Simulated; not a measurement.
# The cost of calculations on GeNO2

GeNO2 has 4 atoms, and is taken here with a charge of −1 and with spin multiplicity 1. A run at the r²SCAN-D4/def2-SVPD level (104 basis functions) took 2.9 s, on 1 thread of an Intel Xeon 6975P-C (Granite Rapids). Every run below took under ten seconds.

Neighbour distances: Ge–O 1.62 to 2.21 Å, N–O 1.27 Å. Single points, computed with an electronic-structure code. Each one ran with 1 thread of an Intel Xeon 6975P-C (Granite Rapids).
- r²SCAN-D4 (def2-SVPD, 104 functions; no search from other starts): 2.9 s; energy −2281.61428 hartree
- HF (STO-3G, 33 functions): 0.42 s; energy −2252.88680 hartree

No ratio is drawn from the two times, since the runs differ in settings.

The r²SCAN-D4/def2-SVPD run was launched with `dft run input.yaml --threads 1 --pin off --max-ram 2610MiB --events-out events.jsonl --progress --plain --runs-dir runs`.

Times are wall-clock times, each measured once on a host shared with other jobs, which makes it rough. The program was a development build of December 2026, and later builds may differ in speed. Unless noted, its times include a search for a lower state from other starts. Results belong to these settings; their convergence is not shown here.
